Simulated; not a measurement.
# CH5Si2 at 6 levels of theory: results, times and hardware

CH5Si2 has 8 atoms, and is taken here with a charge of +1 and with spin multiplicity 1. A run at the CCSD(T)/def2-TZVPP level (185 basis functions) finished in 36 s, on 2 threads of an Arm Neoverse V1. Every run below took under a minute.

Neighbour distances: Si–Si 2.27 Å, Si–C 1.84 Å, Si–H 1.49 Å, C–H 1.09 to 1.10 Å. Single points, run with an electronic-structure code. Settings: def2-TZVPP (185 functions). Hardware for each run: 2 threads of an Arm Neoverse V1.
- PBE-D4: 2.4 s; energy −619.41968 hartree
- r²SCAN-D4: 4.8 s; energy −619.68578 hartree
- B3LYP-D4: 3.0 s; energy −619.82465 hartree
- PBE0-D4: 3.4 s; energy −619.47511 hartree, HOMO–LUMO gap 3.44 eV
- ωB97M-V: 9.0 s; energy −619.69312 hartree
- CCSD(T) (11 frozen orbitals): 36 s; energy −618.78123 hartree, correlation energy −0.44846 hartree

At the same numerical settings on the same kind of machine, r²SCAN-D4 took about 2.0 times as long as PBE-D4, ωB97M-V about 3.7 times and CCSD(T) about 15 times.

The CCSD(T) run was launched with `dft run in.yaml --threads 2 --pin off --events-out ev --progress --plain --max-ram 4352MiB`.

Times are wall-clock times, each measured once on a host shared with other jobs, which makes it rough. The times of the program are those of a development build of December 2026. Unless noted, its times include a search for a lower state from other starts. The results hold for the settings shown, and need not be converged.
